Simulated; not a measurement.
CGeO at 2 levels of theory: results, times and hardware

CGeO (SMILES [C]1=[Ge+][O]1) has 3 atoms, and is taken here with a charge of +1 and with spin multiplicity 2. A run at the r²SCAN-D4/def2-SVP level (60 basis functions) finished in 2.4 s, on 1 thread of an Arm Neoverse V1. Every run below took under ten seconds.

Neighbour distances: Ge–O 2.15 Å, Ge–C 2.15 Å, C–O 1.17 Å. Single points, computed with an electronic-structure code. Settings: unrestricted. Each run used 1 thread of an Arm Neoverse V1.

Method     Basis                    Energy (hartree)  Wall time  Notes
r²SCAN-D4  def2-SVP (60 functions)  −2189.51903       2.4 s      no search from other starts
HF         STO-3G (28 functions)    −2162.68806       0.54 s

No ratio is drawn from the two times, since the runs differ in settings.

The r²SCAN-D4/def2-SVP run was launched with:
    dft run input.yaml --threads 1 --pin off --max-ram 2610MiB --events-out events.jsonl --progress --plain --runs-dir runs

Times are wall-clock times, each measured once on a shared host, where other jobs can slow it. The program was a development build of December 2026, and later builds may differ in speed. Unless noted, its times include a search for a lower state from other starts. Results belong to these settings; their convergence is not shown here.
